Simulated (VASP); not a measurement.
# What PBE and r²SCAN cost for CaB2H2

The system is a crystal of composition CaB2H2. A run at the r²SCAN-D4 level (5 atoms, 9×9×7 k mesh) finished in 1.7 min in VASP, with 1 MPI rank on an Intel Xeon 6975P-C (Granite Rapids). Every run below took under five minutes.

Cell: 5 atoms, space group P-3m1, edges of 3.477, 3.477 and 3.979 Å, angles of 90°, 90° and 120°, 8.33 Å³ per atom. Single points with forces and stress, computed with VASP 6.6.1. Settings: plane waves to 520 eV with PAW (B, Ca_sv, H); no spin polarisation.

| Method | k mesh | Gap (eV) | Pressure (GPa) | Largest force (eV/Å) | Wall time | Hardware | Notes |
| --- | --- | --- | --- | --- | --- | --- | --- |
| PBE | 9×9×7 | 0.18 | −0.1 | 0.031 | 36 s | 1 MPI rank, Intel Xeon Platinum 8488C (Sapphire Rapids) |  |
| PBEsol | 14×14×11 | none | −3.3 | 0.142 | 1.7 min | 1 MPI rank, Intel Xeon Platinum 8488C (Sapphire Rapids) | also fields on a grid |
| r²SCAN-D4 | 9×9×7 | 0.35 | −1.6 | 0.230 | 1.7 min | 1 MPI rank, Intel Xeon 6975P-C (Granite Rapids) |  |

No ratio to PBE is drawn for r²SCAN-D4, since the runs differ in hardware and settings. The gap is 0.17 eV wider with r²SCAN-D4 than with PBE. The time of r²SCAN-D4 includes a first step with PBE, which took 17 s.

Each step of the r²SCAN-D4 run was launched with `mpirun -np 1 vasp_std > vasp.out`.

Times are wall-clock times, each measured once on a host shared with other jobs, which makes it rough. Gaps are read on the k mesh, which can miss the band edges. Results belong to these settings; their convergence is not shown here.
